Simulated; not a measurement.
The cost of calculations on RuSiH2

RuSiH2 has 4 atoms, and is taken here as neutral and with spin multiplicity 1. A run at the CCSDT(Q)/def2-SVP level (59 basis functions) needed 1.8 min, on 1 thread of an Arm Neoverse V2.

Neighbour distances: Ru–Si 2.13 Å, Si–H 1.50 Å. Single points, computed with an electronic-structure code. Settings: def2-SVP (59 functions); core potential. Hardware for each run: 1 thread of an Arm Neoverse V2.

Method          Energy (hartree)  Correlation energy (hartree)  Wall time  Notes
PBE             −385.25401        –                             34 s       unrestricted
r²SCAN          −385.38763        –                             97 s       unrestricted
HF              −384.00928        –                             16 s       unrestricted
B3LYP           −385.43148        –                             35 s       unrestricted
HSE06           −385.22982        –                             37 s       unrestricted
ωB97M-V         −385.24748        –                             1.8 min    unrestricted
B2PLYP          −385.03062        –                             54 s       9 frozen orbitals; unrestricted
MP2             −384.26959        −0.31205                      5.5 s      9 frozen orbitals; also forces
RPA@PBE         −384.46676        −0.51675                      50 s       9 frozen orbitals; unrestricted
SC-NEVPT2(8,8)  −384.27221        –                             67 s       frozen core
CCSD(T)         −384.30351        −0.34596                      31 s       9 frozen orbitals
CCSDT(Q)        −384.31322        −0.35567                      1.8 min    9 frozen orbitals

On like hardware and at like settings, CCSD(T) took about 0.46 times as long as SC-NEVPT2(8,8), and CCSDT(Q) about 1.6 times. A ratio under one can come from fewer iterations or a quieter host. ⟨S²⟩ of the unrestricted determinant reaches 1.71, against 0.00 for a pure spin state. CCSDT(Q) lies 9.71 millihartree below CCSD(T). The T1 diagnostic reaches 0.054, so coupled cluster is less dependable here than usual.

The CCSDT(Q) run was launched with:
    dft run in.yaml --threads 1 --pin off --events-out ev --progress --plain --max-ram 2393MiB

Times are wall-clock times, each measured once on a shared host, where other jobs can slow it. The times of the program are those of a development build of December 2026. Unless noted, its times include a search for a lower state from other starts. The results hold for the settings shown, and need not be converged.
